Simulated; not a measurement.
The cost of calculations on TiAl9

TiAl9 has 10 atoms, and is taken here with a charge of −1 and with spin multiplicity 1. A run at the PBE0-D4/def2-TZVP level (378 basis functions) took 71 s, on 4 threads of an Arm Neoverse V1. Every run below took under five minutes.

Neighbour distances: Ti–Al 2.59 to 2.85 Å, Al–Al 2.54 to 2.97 Å. Single points, run with an electronic-structure code. Settings: def2-TZVP (378 functions); no search from other starts. Each one ran with 4 threads of an Arm Neoverse V1.

Method     Energy (hartree)  HOMO–LUMO gap (eV)  Wall time  Notes
PBE-D4     −3030.18187       0.30                17 s       started from an earlier run
r²SCAN-D4  −3031.28576       0.45                41 s       started from an earlier run
PBE0-D4    −3030.33197       1.53                71 s

No ratio to PBE-D4 is drawn for r²SCAN-D4 or PBE0-D4, because of different settings or a start from an earlier run.

The PBE0-D4 run was launched with:
    dft run in.yaml --threads 4 --pin off --events-out ev --progress --plain --max-ram 6963MiB

Times are wall-clock times, each measured once on a shared host, where other jobs can slow it. The program was a development build of December 2026, and later builds may differ in speed. Results belong to these settings; their convergence is not shown here.
